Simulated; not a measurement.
# What r²SCAN and HSE06 cost for ZrMo30S64

The system is a supercell of composition ZrMo30S64 with a charge of −4 per cell. A run at the HSE06 level (95 atoms, 1×1×1 shifted k mesh) needed 28 s, on one NVIDIA H100 GPU and 4 threads of an AMD EPYC 7R13 (Zen 3).

Cell: 95 atoms, edges of 12.489, 12.489 and 12.083 Å, angles of 90°, 90° and 120°, 17.18 Å³ per atom. Single points with forces, run with an electronic-structure code. Settings: a 1×1×1 shifted k mesh; no spin polarisation. Each one ran with one NVIDIA H100 GPU and 4 threads of an AMD EPYC 7R13 (Zen 3).

| Method | Basis | Gap (eV) | Largest force (eV/Å) | Wall time |
| --- | --- | --- | --- | --- |
| r²SCAN | PAW (an earlier set), 500 eV | 0.31 | 0.235 | 4.5 s |
| HSE06 | PAW (an earlier set), 420 eV | 0.66 | 0.611 | 28 s |

No cost ratio is given, since the runs differ in settings.

Times are wall-clock times, each measured once on a shared host, where other jobs can slow it. Other jobs may have used the GPU too. The program was a development build of December 2026, and later builds may differ in speed. Gaps lie between the cell's highest filled and lowest empty level on the k mesh. Results belong to these settings; their convergence is not shown here.
